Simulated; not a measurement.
# How long does B3LYP take for C3H7BS?

C3H7BS (SMILES CBC(C)=S) has 12 atoms, and is taken here as neutral and with spin multiplicity 1. A geometry optimisation at the B3LYP/def2-SVP level (109 basis functions) took 82 s, on 2 threads of an Intel Xeon Platinum 8175M (Skylake). Every run below took under five minutes.

Neighbour distances at the start include: C–S 1.46 Å, C–C 1.51 Å, B–C 1.56 to 1.58 Å, C–H 1.04 to 1.17 Å. Geometry optimisations, run with an electronic-structure code. Settings: def2-SVP (109 functions).

| Method | Energy (hartree) | Dipole (D) | Wall time | Hardware |
| --- | --- | --- | --- | --- |
| PBE-D4 | −540.95489 | 2.28 | 23 s | 4 threads, Arm Neoverse V1 |
| B3LYP | −541.34880 | 2.19 | 82 s | 2 threads, Intel Xeon Platinum 8175M (Skylake) |
| PBE0-D4 | −541.01234 | 2.34 | 54 s | 2 threads, Intel Xeon Platinum 8488C (Sapphire Rapids) |

No ratio to PBE-D4 is drawn for B3LYP or PBE0-D4, since the runs differ in hardware and settings.

The B3LYP run was launched with `dft run input.yaml --threads 2 --pin off --max-ram 3072MiB --backend cpu --events-out ev --progress --plain --runs-dir out`.

Each time is the wall time of a single run on a shared host, where other jobs can slow it. The times of the program are those of a development build of December 2026. Unless noted, its times include a search for a lower state from other starts. Results belong to these settings; their convergence is not shown here.
